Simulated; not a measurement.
# The cost of calculations on C6H12Ga2N2S2

C6H12Ga2N2S2 has 24 atoms, and is taken here as neutral and with spin multiplicity 1. A run at the RPA@PBE/def2-SVP level (272 basis functions) finished in 30 s, on 4 threads of an Arm Neoverse V2, building on an earlier run. Every run below took under a minute.

Neighbour distances include: Ga–N 2.06 Å, Ga–C 1.96 Å, C–S 1.57 Å, C–N 1.22 Å. Single points, run with an electronic-structure code. Settings: no search from other starts; started from an earlier run. Each one ran with 4 threads of an Arm Neoverse V2.
- PBE-D4 (def2-SVP, 272 functions): 8.0 s; energy −4989.24817 hartree, HOMO–LUMO gap 3.83 eV
- r²SCAN-D4 (def2-TZVP, 490 functions): 35 s; energy −4991.48875 hartree, HOMO–LUMO gap 4.17 eV
- PBE0-D4 (def2-SVP, 272 functions): 15 s; energy −4989.42011 hartree, HOMO–LUMO gap 5.79 eV
- MP2 (def2-SVP, 272 functions; 36 frozen orbitals): 19 s; energy −4985.61240 hartree, correlation energy −1.85094 hartree
- RPA@PBE (def2-SVP, 272 functions; 36 frozen orbitals): 30 s; energy −4986.49876 hartree, correlation energy −2.87207 hartree

No ratio to PBE-D4/def2-SVP is drawn for the higher levels, because of different settings or a start from an earlier run.

The RPA@PBE/def2-SVP run was launched with `dft run in.yaml --threads 4 --pin off --events-out ev --progress --plain --max-ram 6963MiB`.

Times are wall-clock times, each measured once on a shared host, where other jobs can slow it. The times of the program are those of a development build of December 2026. The results hold for the settings shown, and need not be converged.
